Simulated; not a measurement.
# What r²SCAN and CCSD(T) cost for GeSi2NH7O

GeSi2NH7O (SMILES [SiH3]O[SiH2][NH][GeH]) has 12 atoms, and is taken here as neutral and with spin multiplicity 1. A run at the CCSD(T)/def2-SVP level (131 basis functions) took 30 s, on 2 threads of an Arm Neoverse V2.

Neighbour distances include: Ge–N 1.84 Å, Si–O 1.65 to 1.66 Å, Si–N 1.75 Å, Ge–H 1.60 Å. Single points, run with an electronic-structure code. Each one ran with 2 threads of an Arm Neoverse V2.

| Method | Basis | Energy (hartree) | Correlation energy (hartree) | HOMO–LUMO gap (eV) | Dipole (D) | Wall time | Notes |
| --- | --- | --- | --- | --- | --- | --- | --- |
| PBE0 | def2-SVPD (185 functions) | −2789.07279 | – | 4.73 | 0.98 | 9.6 s | also forces |
| MP2 | def2-TZVPP (292 functions) | −2787.74697 | −0.92769 | – | – | 14 s | 21 frozen orbitals |
| CCSD(T) | def2-SVP (131 functions) | −2787.00784 | −0.83313 | – | – | 30 s | 21 frozen orbitals |

No ratio to PBE0/def2-SVPD is drawn for MP2/def2-TZVPP or CCSD(T)/def2-SVP, since the runs differ in settings.

Another geometry was used too. Neighbour distances include: Ge–N 1.84 Å, Si–O 1.62 to 1.63 Å, Si–N 1.72 Å, Ge–H 1.67 Å. Single point, run with an electronic-structure code. Settings: def2-SVP (131 functions); no search from other starts. r²SCAN-D4 took 3.6 s on 2 threads of an Arm Neoverse V2. Result: energy −2789.57912 hartree, HOMO–LUMO gap 3.15 eV.

The CCSD(T)/def2-SVP run was launched with `dft run input.yaml --threads 2 --pin off --max-ram 6090MiB --events-out events.jsonl --progress --plain --runs-dir runs`.

Times are wall-clock times, each measured once on a host shared with other jobs, which makes it rough. The program was a development build of December 2026, and later builds may differ in speed. Unless noted, its times include a search for a lower state from other starts. Results belong to these settings; their convergence is not shown here.
